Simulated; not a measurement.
# The cost of calculations on CH2O

CH2O (SMILES [C-]#[O+].[H][H]) has 4 atoms, and is taken here as neutral and with spin multiplicity 1. A run at the CCSD(T)/def2-TZVPPD level (111 basis functions) finished in 2.5 s, on 2 threads of an Arm Neoverse V1.

Neighbour distances: C–O 1.12 Å, H–H 0.75 Å. No bond of normal length joins CO and H2, which come within 3.38 Å. Single points, run with an electronic-structure code. Each run used 2 threads of an Arm Neoverse V1.

| Method | Basis | Energy (hartree) | Correlation energy (hartree) | HOMO–LUMO gap (eV) | Wall time | Notes |
| --- | --- | --- | --- | --- | --- | --- |
| BLYP-D4 | def2-TZVPPD (111 functions) | −114.52002 | – | – | 0.60 s |  |
| PBE-D4 | def2-TZVPPD (111 functions) | −114.40152 | – | – | 0.98 s |  |
| B97M-V | def2-TZVPPD (111 functions) | −114.51288 | – | – | 1.9 s |  |
| r²SCAN-D4 | def2-TZVPPD (111 functions) | −114.47030 | – | – | 0.95 s |  |
| HF | STO-3G (12 functions) | −112.34043 | – | – | 0.05 s |  |
| HSE06-D4 | def2-TZVPPD (111 functions) | −114.39480 | – | – | 0.75 s |  |
| PBE0-D4 | def2-TZVPPD (111 functions) | −114.40058 | – | 10.03 | 0.60 s |  |
| ωB97M-V | def2-TZVPPD (111 functions) | −114.50067 | – | – | 1.6 s |  |
| B2PLYP | def2-TZVPPD (111 functions) | −114.45941 | – | – | 1.0 s | 2 frozen orbitals |
| MP2 | def2-QZVPPD (195 functions) | −114.33687 | −0.41259 | – | 1.8 s | 2 frozen orbitals |
| CCSD(T) | def2-TZVPPD (111 functions) | −114.33303 | −0.41399 | – | 2.5 s | 2 frozen orbitals |

On like hardware and at like settings, ωB97M-V/def2-TZVPPD took about 0.86 times as long as B97M-V/def2-TZVPPD, B2PLYP/def2-TZVPPD about 0.54 times and CCSD(T)/def2-TZVPPD about 1.3 times. A ratio under one can come from fewer iterations or a quieter host. No ratio to B97M-V/def2-TZVPPD is drawn for HSE06-D4/def2-TZVPPD, PBE0-D4/def2-TZVPPD or MP2/def2-QZVPPD, because of different settings or a very short run.

The CCSD(T)/def2-TZVPPD run was launched with `dft run in.yaml --threads 2 --pin off --events-out ev --progress --plain --max-ram 5222MiB`.

Each time is the wall time of a single run on a shared host, where other jobs can slow it. The program was a development build of December 2026, and later builds may differ in speed. Unless noted, its times include a search for a lower state from other starts. Results belong to these settings; their convergence is not shown here.
